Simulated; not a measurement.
BaO2: results and run times by method

BaO2 has 3 atoms, and is taken here with a charge of −1 and with spin multiplicity 2. A run at the CCSD(T)/def2-TZVPPD level (120 basis functions) needed 9.5 s, on 4 threads of an Arm Neoverse V2, building on an earlier run. Every run below took under ten seconds.

Neighbour distances: Ba–O 2.26 Å, O–O 1.50 Å. Single points, computed with an electronic-structure code. Settings: unrestricted; no search from other starts; core potential; started from an earlier run. Each run used 4 threads of an Arm Neoverse V2.

Method     Basis                        Energy (hartree)  Correlation energy (hartree)  Wall time  Notes
PBE-D4     def2-TZVPD (120 functions)   −175.86793        –                             1.5 s      also forces
revPBE-D4  def2-TZVPD (120 functions)   −176.00164        –                             1.5 s
r²SCAN-D4  def2-TZVPD (120 functions)   −175.92322        –                             2.7 s
PBE0-D4    def2-TZVPD (120 functions)   −175.82178        –                             2.0 s
PBE-QIDH   def2-TZVPD (120 functions)   −175.72042        –                             1.9 s      2 frozen orbitals
CCSD(T)    def2-TZVPPD (120 functions)  −175.55152        −0.71408                      9.5 s      2 frozen orbitals

No ratio to PBE-D4/def2-TZVPD is drawn for the higher levels, since the runs differ in settings. The highest filled level lies above zero in at least one run, where the extra charge is then held only by the finite basis.

The CCSD(T)/def2-TZVPPD run was launched with:
    dft run in.yaml --threads 4 --pin off --events-out ev --progress --plain --max-ram 3916MiB

Each time is the wall time of a single run on a host shared with other jobs, which makes it rough. The times of the program are those of a development build of December 2026. Results belong to these settings; their convergence is not shown here.
